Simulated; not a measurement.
# Ga2N2H8: results and run times by method

Ga2N2H8 has 12 atoms, and is taken here with a charge of +1 and with spin multiplicity 2. A run at the PBE0/def2-TZVPD level (254 basis functions) finished in 77 s, on 2 threads of an Arm Neoverse V2. Every run below took under five minutes.

Neighbour distances: Ga–Ga 2.94 Å, Ga–N 2.02 Å, Ga–H 1.57 Å, N–H 1.01 Å. Single point with forces, computed with an electronic-structure code. Settings: cc-pVTZ (258 functions); restricted open-shell. B97 took 97 s on 4 threads of an AMD EPYC. Result: energy −3963.62755 hartree.

Another geometry was used too. Neighbour distances: Ga–Ga 2.95 Å, Ga–N 2.02 Å, Ga–H 1.57 Å, N–H 1.02 Å. Single point, computed with an electronic-structure code. Settings: def2-TZVPD (254 functions); unrestricted. PBE0 took 77 s on 2 threads of an Arm Neoverse V2. Result: energy −3963.15827 hartree.

The PBE0/def2-TZVPD run was launched with `dft run input.yaml --threads 2 --pin off --max-ram 6090MiB --events-out events.jsonl --progress --plain --runs-dir runs`.

Each time is the wall time of a single run on a host shared with other jobs, which makes it rough. The times of the program are those of a development build of December 2026. Unless noted, its times include a search for a lower state from other starts. The results hold for the settings shown, and need not be converged.
